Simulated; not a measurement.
# The cost of calculations on CrO2F2

CrO2F2 has 5 atoms, and is taken here with a charge of +1 and with spin multiplicity 2. A run at the PBE0-D4/def2-TZVP level (169 basis functions) needed 4.2 s, on 4 threads of an Arm Neoverse V1, building on an earlier run. Every run below took under ten seconds.

Neighbour distances: Cr–F 1.69 Å, Cr–O 1.54 Å. Single points, computed with an electronic-structure code. Settings: def2-TZVP (169 functions); unrestricted; no search from other starts; started from an earlier run. Each one ran with 4 threads of an Arm Neoverse V1.

| Method | Energy (hartree) | Wall time |
| --- | --- | --- |
| PBE-D4 | −1393.90773 | 2.5 s |
| r²SCAN-D4 | −1394.26168 | 5.5 s |
| PBE0-D4 | −1393.79925 | 4.2 s |

No ratio to PBE-D4 is drawn for r²SCAN-D4 or PBE0-D4, because of a start from an earlier run. ⟨S²⟩ of the unrestricted determinant reaches 0.92, against 0.75 for a pure spin state.

The PBE0-D4 run was launched with `dft run in.yaml --threads 4 --pin off --events-out ev --progress --plain --max-ram 3916MiB`.

Each time is the wall time of a single run on a shared host, where other jobs can slow it. The program was a development build of December 2026, and later builds may differ in speed. The results hold for the settings shown, and need not be converged.
